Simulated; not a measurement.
# SiNH2O at 3 levels of theory: results, times and hardware

SiNH2O (SMILES [NH+]#[Si]O) has 5 atoms, and is taken here with a charge of +1 and with spin multiplicity 1. A run at the CCSD(T)/def2-TZVPP level (132 basis functions) finished in 16 s, on 1 thread of an AMD EPYC 7R43 (Zen 3). Every run below took under a minute.

Neighbour distances: Si–O 1.60 Å, Si–N 1.58 Å, O–H 0.98 Å, N–H 1.03 Å. Single points, computed with an electronic-structure code. Hardware for each run: 1 thread of an AMD EPYC 7R43 (Zen 3).
- PBE0 (def2-TZVPD, 138 functions; also forces): 3.6 s; energy −420.13454 hartree, HOMO–LUMO gap 4.50 eV
- CCSD(T) (def2-TZVPP, 132 functions; 7 frozen orbitals): 16 s; energy −419.73419 hartree, correlation energy −0.58403 hartree

No cost ratio is given, since the runs differ in settings.

Another geometry was used too. Neighbour distances: Si–O 1.53 Å, Si–N 1.59 Å, O–H 0.96 Å, N–H 1.02 Å. Single point, run with an electronic-structure code. Settings: def2-SVP (56 functions); no search from other starts. r²SCAN-D4 took 1.0 s on 1 thread of an AMD EPYC 7R43 (Zen 3). Result: energy −420.03890 hartree, HOMO–LUMO gap 3.36 eV.

The CCSD(T)/def2-TZVPP run was launched with `dft run input.yaml --threads 1 --pin off --max-ram 2610MiB --events-out events.jsonl --progress --plain --runs-dir runs`.

Times are wall-clock times, each measured once on a host shared with other jobs, which makes it rough. The times of the program are those of a development build of December 2026. Unless noted, its times include a search for a lower state from other starts. Results belong to these settings; their convergence is not shown here.
